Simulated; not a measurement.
# The cost of calculations on Li2Ga

The system is a crystal of composition Li2Ga. A relaxation of cell and atoms at the r²SCAN level (6 atoms, 10×10×8 k mesh) finished in 3.8 min, on 1 thread of an Arm Neoverse V1.

Starting cell: 6 atoms, space group Cmcm, edges of 5.288, 5.288 and 4.364 Å, angles of 90°, 90° and 128.9°, 15.83 Å³ per atom. Relaxations of cell and atoms, run with an electronic-structure code. Settings: a 10×10×8 k mesh; no spin polarisation.
- PBE (plane waves to 420 eV with PAW): 97 s on 1 thread of an Arm Neoverse V2; relaxed volume 15.48 Å³/atom, no gap
- PBEsol (plane waves to 420 eV with PAW; also fields on a grid): 2.1 min on 1 thread of an Arm Neoverse V2; relaxed volume 14.95 Å³/atom, no gap
- r²SCAN (plane waves to 500 eV with PAW): 3.8 min on 1 thread of an Arm Neoverse V1; relaxed volume 15.26 Å³/atom, no gap

No ratio to PBE is drawn for r²SCAN, since the runs differ in hardware and settings.

The r²SCAN run was launched with `dft run input.yaml --threads 1 --pin off --max-ram 2560MiB --backend cpu --events-out ev --progress --plain --runs-dir out`.

Each time is the wall time of a single run on a shared host, where other jobs can slow it. The program was a development build of December 2026, and later builds may differ in speed. The results hold for the settings shown, and need not be converged.
